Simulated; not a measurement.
# C3H9S: results and run times by method

C3H9S (SMILES CC[SH+]C) has 13 atoms, and is taken here with a charge of +1 and with spin multiplicity 1. A run at the CCSD(T)/def2-SVP level (105 basis functions) needed 14 s, on 1 thread of an Arm Neoverse V1. Every run below took under a minute.

Neighbour distances: C–S 1.83 to 1.86 Å, C–C 1.53 Å, S–H 1.35 Å, C–H 1.09 Å. Single points, computed with an electronic-structure code. Hardware for each run: 1 thread of an Arm Neoverse V1.

| Method | Basis | Energy (hartree) | Correlation energy (hartree) | HOMO–LUMO gap (eV) | Wall time | Notes |
| --- | --- | --- | --- | --- | --- | --- |
| PBE0 | def2-TZVPD (238 functions) | −517.42530 | – | 9.14 | 17 s | also forces |
| MP2 | def2-TZVPP (261 functions) | −516.88817 | −0.70396 | – | 11 s | 8 frozen orbitals |
| CCSD(T) | def2-SVP (105 functions) | −516.55819 | −0.65031 | – | 14 s | 8 frozen orbitals |

No ratio to PBE0/def2-TZVPD is drawn for MP2/def2-TZVPP or CCSD(T)/def2-SVP, since the runs differ in settings.

Another geometry was used too. Neighbour distances: C–S 1.81 to 1.85 Å, C–C 1.51 Å, S–H 1.36 Å, C–H 1.09 Å. Single point, run with an electronic-structure code. Settings: def2-SVP (105 functions); no search from other starts. r²SCAN-D4 took 3.6 s on 1 thread of an Arm Neoverse V1. Result: energy −517.33291 hartree.

The CCSD(T)/def2-SVP run was launched with `dft run input.yaml --threads 1 --pin off --max-ram 2610MiB --events-out events.jsonl --progress --plain --runs-dir runs`.

Times are wall-clock times, each measured once on a host shared with other jobs, which makes it rough. The program was a development build of December 2026, and later builds may differ in speed. Unless noted, its times include a search for a lower state from other starts. The results hold for the settings shown, and need not be converged.
